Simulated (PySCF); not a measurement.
# What KT3 and PBE0 cost for C6H8O4

C6H8O4 (SMILES COC(=O)C(=O)OC1CC1) has 18 atoms, and is taken here as neutral and with spin multiplicity 1. An NMR calculation at the PBE0/pcSseg-1 level (210 basis functions) finished in 30 s in PySCF, on 1 thread of an Arm Neoverse V2. Every run below took under a minute.

Neighbour distances: C–O 1.20 to 1.42 Å, C–C 1.49 to 1.53 Å, C–H 1.09 to 1.10 Å. NMR calculations, run with PySCF 2.14.0 (with in-house routines). Settings: pcSseg-1 (210 functions); density fitting. Hardware for each run: 1 thread of an Arm Neoverse V2.

| Method | Mean C shielding (ppm) | Mean H shielding (ppm) | HOMO–LUMO gap (eV) | Wall time | Notes |
| --- | --- | --- | --- | --- | --- |
| KT3 | 113.2 | 28.91 | 3.84 | 42 s |  |
| PBE0 | 110.7 | 28.65 | 6.29 | 30 s | continuum solvent, methanol |

No ratio is drawn from the two times, since the runs differ in settings.

Each time is the wall time of a single run on a shared host, where other jobs can slow it. Results belong to these settings; their convergence is not shown here.
